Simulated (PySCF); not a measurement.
# C5H8O4: results and run times by method

C5H8O4 (SMILES CCC(OC=O)C(=O)O) has 17 atoms, and is taken here as neutral and with spin multiplicity 1. An NMR calculation at the PBE0/pcSseg-1 level (193 basis functions) took 34 s in PySCF, on 1 thread of an Intel Xeon Platinum 8488C (Sapphire Rapids).

Neighbour distances: C–O 1.19 to 1.43 Å, C–C 1.52 to 1.53 Å, O–H 0.97 Å, C–H 1.09 to 1.10 Å. NMR calculations, computed with PySCF 2.14.0 (with in-house routines). Settings: pcSseg-1 (193 functions); density fitting. Hardware for each run: 1 thread of an Intel Xeon Platinum 8488C (Sapphire Rapids).

| Method | Mean C shielding (ppm) | Mean H shielding (ppm) | HOMO–LUMO gap (eV) | Wall time | Notes |
| --- | --- | --- | --- | --- | --- |
| PBE0 | 94.6 | 28.33 | 8.25 | 34 s | also field gradients |
| ωB97X-D | 94.2 | 28.46 | 12.08 | 41 s |  |

No cost ratio is given, since the runs differ in settings.

Times are wall-clock times, each measured once on a host shared with other jobs, which makes it rough. The results hold for the settings shown, and need not be converged.
